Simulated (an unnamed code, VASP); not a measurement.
# Timings for Cs6Ca8Si2F24: HSE06 and more

The system is a supercell of composition Cs6Ca8Si2F24. A run at the HSE06 level (40 atoms, 1×1×1 shifted k mesh) finished in 14 s in the unnamed code, on one NVIDIA GB200 GPU and 8 threads of an Arm Neoverse V2.

Cell: 40 atoms, edges of 8.989 Å, angles of 90°, 18.16 Å³ per atom. Single points with forces, populations and analysis of states, computed with the unnamed code. Settings: a 1×1×1 shifted k mesh; spin-polarised; symmetry off. Each one ran with one NVIDIA GB200 GPU and 8 threads of an Arm Neoverse V2.

| Method | Basis | Gap (eV) | Largest force (eV/Å) | Net moment (μB) | Wall time |
| --- | --- | --- | --- | --- | --- |
| r²SCAN | PAW, 500 eV | 1.99 | 0.132 | 2.00 | 4.4 s |
| HSE06 | PAW, 420 eV | 2.62 | 0.182 | 2.00 | 14 s |

No cost ratio is given, since the runs differ in settings.

Cell: 40 atoms, edges of 8.989 Å, angles of 90°, 18.16 Å³ per atom. Its atoms' positions may differ from those above. Single point with forces and stress, run with VASP 6.6.1. Settings: plane waves to 520 eV with PAW (Ca_sv, Cs_sv, F, Si); a 1×1×1 shifted k mesh; no spin polarisation; symmetry off; PBEsol. Result: gap 1.65 eV, pressure 0.9 GPa, largest force 0.096 eV/Å.

The HSE06 run was launched with `dft run in.yaml --threads 8 --pin off --max-ram 118750MiB --runs-dir r --events-out ev --progress --plain --backend cuda --devices 0, --max-vram 170GiB`.

Each time is the wall time of a single run on a shared host, where other jobs can slow it. Other jobs may have used the GPU too. The times of the unnamed code are those of a development build of December 2026. With spin, its times can include a search for a lower state. Gaps lie between the cell's highest filled and lowest empty level on the k mesh. The 1×1×1 mesh is coarse, and a denser one would cost more. Results belong to these settings; their convergence is not shown here.
